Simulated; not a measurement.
# Si5O6: results and run times by method

Si5O6 has 11 atoms, and is taken here with a charge of −1 and with spin multiplicity 2. A run at the PBE0-D4/def2-TZVP level (371 basis functions) needed 56 s, on 4 threads of an Arm Neoverse V2. Every run below took under a minute.

Neighbour distances: Si–Si 2.37 to 2.41 Å, Si–O 1.55 to 1.72 Å. Single points, computed with an electronic-structure code. Settings: def2-TZVP (371 functions); unrestricted; no search from other starts. Hardware for each run: 4 threads of an Arm Neoverse V2.
- PBE-D4 (started from an earlier run): 16 s; energy −1898.33198 hartree
- B97M-V (started from an earlier run): 53 s; energy −1898.98294 hartree
- PBE0-D4: 56 s; energy −1898.41518 hartree

No ratio to PBE-D4 is drawn for B97M-V or PBE0-D4, because of different settings or a start from an earlier run.

The PBE0-D4 run was launched with `dft run in.yaml --threads 4 --pin off --events-out ev --progress --plain --max-ram 6963MiB`.

Times are wall-clock times, each measured once on a shared host, where other jobs can slow it. The program was a development build of December 2026, and later builds may differ in speed. Results belong to these settings; their convergence is not shown here.
